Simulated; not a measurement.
# C7H12O6Si at 7 levels of theory: results, times and hardware

C7H12O6Si has 26 atoms, and is taken here as neutral and with spin multiplicity 1. A run at the RPA@PBE/def2-SVP level (260 basis functions) took 17 s, on 4 threads of an Arm Neoverse V1, building on an earlier run.

Neighbour distances include: Si–O 1.70 to 1.71 Å, Si–C 1.85 Å, C–O 1.21 to 1.37 Å, C–C 1.50 to 1.51 Å. Single points, run with an electronic-structure code. Settings: no search from other starts. Each one ran with 4 threads of an Arm Neoverse V1.

| Method | Basis | Energy (hartree) | Correlation energy (hartree) | HOMO–LUMO gap (eV) | Wall time | Notes |
| --- | --- | --- | --- | --- | --- | --- |
| PBE-D4 | def2-SVP (260 functions) | −1013.44421 | – | 5.02 | 6.5 s | started from an earlier run |
| r²SCAN-D4 | def2-TZVP (512 functions) | −1014.94776 | – | 5.65 | 28 s | started from an earlier run |
| HF | 6-31G (154 functions) | −1009.98130 | – | 16.25 | 2.8 s |  |
| B3LYP-D4 | 6-31G (154 functions) | −1014.75546 | – | 7.21 | 6.0 s |  |
| PBE0-D4 | def2-SVP (260 functions) | −1013.48978 | – | 7.88 | 13 s | started from an earlier run |
| MP2 | def2-SVP (260 functions) | −1011.87346 | −2.12083 | – | 12 s | 18 frozen orbitals; started from an earlier run |
| RPA@PBE | def2-SVP (260 functions) | −1012.89627 | −3.28482 | – | 17 s | 18 frozen orbitals; started from an earlier run |

With matching settings and hardware, B3LYP-D4/6-31G took about 2.1 times as long as HF/6-31G. No ratio to HF/6-31G is drawn for PBE0-D4/def2-SVP, MP2/def2-SVP or RPA@PBE/def2-SVP, since the runs differ in settings.

The RPA@PBE/def2-SVP run was launched with `dft run in.yaml --threads 4 --pin off --events-out ev --progress --plain --max-ram 6963MiB`.

Times are wall-clock times, each measured once on a host shared with other jobs, which makes it rough. The times of the program are those of a development build of December 2026. Results belong to these settings; their convergence is not shown here.
